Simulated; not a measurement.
# How long does CCSD(T) take for CH6FInOSi?

CH6FInOSi has 11 atoms, and is taken here as neutral and with spin multiplicity 1. A run at the CCSD(T)/def2-TZVPP level (269 basis functions) finished in 3.4 min, on 4 threads of an Intel Xeon Platinum 8488C (Sapphire Rapids).

Neighbour distances include: In–C 2.29 Å, Si–F 1.60 Å, Si–O 1.64 Å, Si–H 1.47 to 1.48 Å. No bond of normal length joins CH3In and SiH3OF, which come within 2.02 Å. Single points, computed with an electronic-structure code. Settings: core potential. Hardware for each run: 4 threads of an Intel Xeon Platinum 8488C (Sapphire Rapids).

| Method | Basis | Energy (hartree) | Correlation energy (hartree) | HOMO–LUMO gap (eV) | Dipole (D) | Wall time | Notes |
| --- | --- | --- | --- | --- | --- | --- | --- |
| BLYP-D4 | def2-TZVPP (269 functions) | −696.55949 | – | 2.46 | – | 1.9 s |  |
| revPBE-D4 | def2-TZVPP (269 functions) | −696.56462 | – | 2.58 | – | 1.8 s |  |
| B97M-V | def2-TZVPP (269 functions) | −696.49397 | – | 2.63 | – | 6.5 s |  |
| r²SCAN-D4 | def2-TZVPP (269 functions) | −696.56756 | – | 2.93 | 1.12 | 3.6 s | also forces |
| HSE06-D4 | def2-TZVPP (269 functions) | −696.26160 | – | 3.41 | – | 3.2 s |  |
| LC-ωPBE | def2-TZVPP (269 functions) | −696.43207 | – | 8.31 | – | 2.7 s |  |
| PBE0-D4 | def2-TZVPP (269 functions) | −696.28005 | – | 4.15 | – | 2.9 s |  |
| B2PLYP | def2-TZVPP (269 functions) | −696.15629 | – | – | – | 5.5 s | 12 frozen orbitals |
| MP2 | def2-QZVPP (503 functions) | −695.38381 | −1.33562 | – | – | 24 s | 12 frozen orbitals |
| RPA@PBE | def2-TZVPP (269 functions) | −695.63754 | −1.68067 | – | – | 8.0 s | 12 frozen orbitals |
| CCSD(T) | def2-TZVPP (269 functions) | −695.16939 | −1.14246 | – | – | 3.4 min | 12 frozen orbitals |

At the same numerical settings on the same kind of machine, B2PLYP/def2-TZVPP took about 2.8 times as long as BLYP-D4/def2-TZVPP, RPA@PBE/def2-TZVPP about 4.1 times and CCSD(T)/def2-TZVPP about 110 times. No ratio to BLYP-D4/def2-TZVPP is drawn for r²SCAN-D4/def2-TZVPP or MP2/def2-QZVPP, since the runs differ in settings.

Each time is the wall time of a single run on a shared host, where other jobs can slow it. The times of the program are those of a development build of December 2026. Unless noted, its times include a search for a lower state from other starts. Results belong to these settings; their convergence is not shown here.
